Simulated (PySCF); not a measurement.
Timings for C4H10O2Si: revPBE, PBE0 and more

C4H10O2Si (SMILES C[Si](C)(C)OC=O) has 17 atoms, and is taken here as neutral and with spin multiplicity 1. An NMR calculation at the PBE0/pcSseg-1 level (176 basis functions) took 37 s in PySCF, on 1 thread of an Arm Neoverse N1. Every run below took under a minute.

Neighbour distances: Si–O 1.70 Å, Si–C 1.90 Å, C–O 1.20 to 1.30 Å, C–H 1.08 to 1.11 Å. NMR calculations, computed with PySCF 2.14.0 (with in-house routines). Settings: density fitting.

Method  Basis                     Mean C shielding (ppm)  Mean H shielding (ppm)  HOMO–LUMO gap (eV)  Wall time  Hardware                                             Notes
revPBE  3-21G (87 functions)      171.6                   32.09                   5.58                15 s       1 thread, Intel Xeon Platinum 8259CL (Cascade Lake)
B97-2   pcSseg-1 (176 functions)  145.5                   30.71                   7.93                33 s       1 thread, Intel Xeon Platinum 8259CL (Cascade Lake)  also field gradients
PBE0    pcSseg-1 (176 functions)  145.4                   30.60                   8.29                37 s       1 thread, Arm Neoverse N1                            also field gradients

No ratio to revPBE/3-21G is drawn for B97-2/pcSseg-1 or PBE0/pcSseg-1, since the runs differ in hardware or settings.

Times are wall-clock times, each measured once on a shared host, where other jobs can slow it. The results hold for the settings shown, and need not be converged.
